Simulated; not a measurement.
# Timings for Al10Sb9Cl3: PBE, B3LYP and more

Al10Sb9Cl3 has 22 atoms, and is taken here with a charge of −1 and with spin multiplicity 2. A run at the B3LYP-D4/def2-SVP level (468 basis functions) finished in 26 s, on one NVIDIA H100 GPU and 2 threads of an AMD EPYC 7R13 (Zen 3), building on an earlier run.

Neighbour distances: Sb–Sb 2.90 to 2.92 Å, Al–Sb 2.63 to 3.08 Å, Al–Cl 2.14 to 2.15 Å, Al–Al 2.51 to 3.02 Å. Single points, computed with an electronic-structure code. Settings: def2-SVP (468 functions); unrestricted; no search from other starts; density fitting; core potential. Hardware for each run: one NVIDIA H100 GPU and 2 threads of an AMD EPYC 7R13 (Zen 3).

| Method | Energy (hartree) | Wall time | Notes |
| --- | --- | --- | --- |
| PBE-D4 | −5965.19933 | 14 s | started from an earlier run |
| B3LYP-D4 | −5968.00286 | 26 s | started from an earlier run |
| PBE0-D4 | −5965.62989 | 24 s |  |

No ratio to PBE-D4 is drawn for B3LYP-D4 or PBE0-D4, because of different settings or a start from an earlier run.

The B3LYP-D4 run was launched with `dft run in.yaml --threads 2 --pin off --events-out ev --progress --plain --max-ram 32768MiB --backend cuda --devices 0, --max-vram 18GiB`.

Each time is the wall time of a single run on a host shared with other jobs, which makes it rough. Other jobs may have used the GPU too. The times of the program are those of a development build of December 2026. Results belong to these settings; their convergence is not shown here.
